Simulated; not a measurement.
# C4H8GaN at 2 levels of theory: results, times and hardware

C4H8GaN has 14 atoms, and is taken here as neutral and with spin multiplicity 1. A run at the r²SCAN-D4/def2-SVP level (142 basis functions) finished in 3.9 s, on 2 threads of an AMD EPYC 7R43 (Zen 3).

Neighbour distances include: Ga–N 2.19 Å, Ga–C 2.00 to 2.05 Å, C–N 1.52 Å, C–C 1.20 to 1.44 Å. Single points, computed with an electronic-structure code. Each run used 2 threads of an AMD EPYC 7R43 (Zen 3).

| Method | Basis | Energy (hartree) | HOMO–LUMO gap (eV) | Wall time | Notes |
| --- | --- | --- | --- | --- | --- |
| r²SCAN-D4 | def2-SVP (142 functions) | −2136.21160 | 5.13 | 3.9 s | no search from other starts |
| HF | STO-3G (51 functions) | −2108.78877 | – | 0.61 s |  |

No cost ratio is given, since the runs differ in settings.

The r²SCAN-D4/def2-SVP run was launched with `dft run input.yaml --threads 2 --pin off --max-ram 5220MiB --events-out events.jsonl --progress --plain --runs-dir runs`.

Each time is the wall time of a single run on a host shared with other jobs, which makes it rough. The program was a development build of December 2026, and later builds may differ in speed. Unless noted, its times include a search for a lower state from other starts. Results belong to these settings; their convergence is not shown here.
